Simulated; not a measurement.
# What HF and r²SCAN cost for ZnSiPH2

ZnSiPH2 (SMILES [P]=[SiH][ZnH]) has 5 atoms, and is taken here as neutral and with spin multiplicity 2. A run at the r²SCAN-D4/def2-SVP level (77 basis functions) finished in 5.4 s, on 1 thread of an Arm Neoverse V1. Every run below took under a minute.

Neighbour distances: Zn–Si 2.37 Å, Si–P 2.08 Å, Zn–H 1.56 Å, Si–H 1.48 Å. Single points, computed with an electronic-structure code. Settings: unrestricted. Each run used 1 thread of an Arm Neoverse V1.

| Method | Basis | Energy (hartree) | Wall time | Notes |
| --- | --- | --- | --- | --- |
| r²SCAN-D4 | def2-SVP (77 functions) | −2410.85599 | 5.4 s | no search from other starts |
| HF | STO-3G (38 functions) | −2381.06813 | 14 s |  |

No ratio is drawn from the two times, since the runs differ in settings. ⟨S²⟩ of the unrestricted determinant reaches 3.44, against 0.75 for a pure spin state.

The r²SCAN-D4/def2-SVP run was launched with `dft run input.yaml --threads 1 --pin off --max-ram 2610MiB --events-out events.jsonl --progress --plain --runs-dir runs`.

Each time is the wall time of a single run on a shared host, where other jobs can slow it. The program was a development build of December 2026, and later builds may differ in speed. Unless noted, its times include a search for a lower state from other starts. The results hold for the settings shown, and need not be converged.
